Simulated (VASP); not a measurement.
# The cost of calculations on Si

The system is a periodic cell of composition Si with a charge of −2 per cell. A run at the HSE06 level (15 atoms, 1×1×1 k mesh) needed 71 s in VASP, with 1 MPI rank on an Intel Xeon. Every run below took under five minutes.

Cell: 15 atoms, space group P1, edges of 10.860, 5.430 and 5.430 Å, angles of 90°, 21.35 Å³ per atom. Single points with forces, stress and fields on a grid, run with VASP 6.6.1. Settings: a 1×1×1 k mesh; no spin polarisation. Each run used 1 MPI rank on an Intel Xeon.
- PBE (plane waves to 500 eV with PAW (Si)): 24 s; largest force 1.025 eV/Å
- HSE06 (plane waves to 400 eV with PAW (Si); PRECFOCK = Fast): 71 s; largest force 1.667 eV/Å
- PBE0 (plane waves to 400 eV with PAW (Si); PRECFOCK = Fast): 2.0 min; largest force 1.699 eV/Å

No ratio to PBE is drawn for HSE06 or PBE0, since the runs differ in settings. The forces show that the atoms are well away from equilibrium. The times of HSE06 and PBE0 include a first step with PBE, which took 16 s and 16 s.

Each step of the HSE06 run was launched with `mpirun -np 1 vasp_gam > vasp.out`.

Times are wall-clock times, each measured once on a host shared with other jobs, which makes it rough. The 1×1×1 mesh is coarse, and a denser one would cost more. The results hold for the settings shown, and need not be converged.
